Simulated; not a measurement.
# Li9Pb3: results and run times by method

The system is a slab of composition Li9Pb3. A run at the r²SCAN level (12 atoms, 9×9×1 k mesh) took 63 s, on 1 thread of an AMD EPYC 7B13 (Zen 3).

Cell: 12 atoms, edges of 4.739, 4.739 and 25.640 Å, angles of 90°, 90° and 120°. Single points with forces and stress, computed with an electronic-structure code. Settings: no spin polarisation. Each one ran with 1 thread of an AMD EPYC 7B13 (Zen 3).

| Method | Basis | k mesh | Gap (eV) | Largest force (eV/Å) | Wall time | Notes |
| --- | --- | --- | --- | --- | --- | --- |
| PBE | PAW, 420 eV | 13×13×1 | none | 0.536 | 38 s |  |
| r²SCAN | PAW, 500 eV | 9×9×1 | none | 0.588 | 63 s | also fields on a grid |

No ratio is drawn from the two times, since the runs differ in settings. The forces show that the atoms are well away from equilibrium.

The r²SCAN run was launched with `dft run input.yaml --threads 1 --pin off --max-ram 3072MiB --backend cpu --events-out ev --progress --plain --runs-dir out`.

Times are wall-clock times, each measured once on a host shared with other jobs, which makes it rough. The times of the program are those of a development build of December 2026. The results hold for the settings shown, and need not be converged.
